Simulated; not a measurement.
# What PBE and r²SCAN cost for LaBi3

The system is a crystal of composition LaBi3. A relaxation of cell and atoms at the r²SCAN level (4 atoms, 10×10×10 k mesh) needed 87 s, on 1 thread of an Arm Neoverse V2.

Starting cell: 4 atoms, space group Pm-3m, edges of 5.012 Å, angles of 90°, 31.47 Å³ per atom. Relaxations of cell and atoms, computed with an electronic-structure code. Settings: a 10×10×10 k mesh; no spin polarisation.
- PBE (plane waves to 420 eV with PAW): 2.3 min on 1 thread of an Intel Xeon at 2.5 GHz (Skylake/Cascade Lake); relaxed volume 31.70 Å³/atom, no gap
- r²SCAN (plane waves to 500 eV with PAW): 87 s on 1 thread of an Arm Neoverse V2; relaxed volume 31.34 Å³/atom, no gap

No cost ratio is given, since the runs differ in hardware and settings.

The r²SCAN run was launched with `dft run input.yaml --threads 1 --pin off --max-ram 2560MiB --backend cpu --events-out ev --progress --plain --runs-dir out`.

Each time is the wall time of a single run on a shared host, where other jobs can slow it. The times of the program are those of a development build of December 2026. Results belong to these settings; their convergence is not shown here.
